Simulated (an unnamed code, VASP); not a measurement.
# Rh16: results and run times by method

The system is an interface cell of composition Rh16. A relaxation of the atoms and part of the cell at the r²SCAN+rVV10 level (16 atoms, 10×10×3 k mesh) needed 3.8 min in the unnamed code, on 4 threads of an Intel Xeon 6975P-C (Granite Rapids).

Starting cell: 16 atoms, edges of 2.678, 4.639 and 18.754 Å, angles of 90°, 90° and 106.8°. Relaxation of the atoms and part of the cell, computed with the unnamed code. Settings: plane waves to 500 eV with PAW (an earlier set); a 10×10×3 k mesh; no spin polarisation. r²SCAN+rVV10 took 3.8 min on 4 threads of an Intel Xeon 6975P-C (Granite Rapids). Result: no gap.

Another structure of this composition: 16 atoms, edges of 2.708, 6.634 and 12.964 Å, angles of 90°. Single point with forces and stress, run with VASP 6.6.1. Settings: plane waves to 400 eV with PAW (Rh_pv); a 14×6×5 k mesh; no spin polarisation; PBE-D3(BJ). Result: no gap, largest force 0.006 eV/Å.

The r²SCAN+rVV10 run was launched with `dft run input.yaml --threads 4 --pin off --max-ram 10240MiB --backend cpu --events-out ev --progress --plain --runs-dir out`.

Each time is the wall time of a single run on a host shared with other jobs, which makes it rough. The unnamed code was a development build of December 2026, and later builds may differ in speed. Results belong to these settings; their convergence is not shown here.
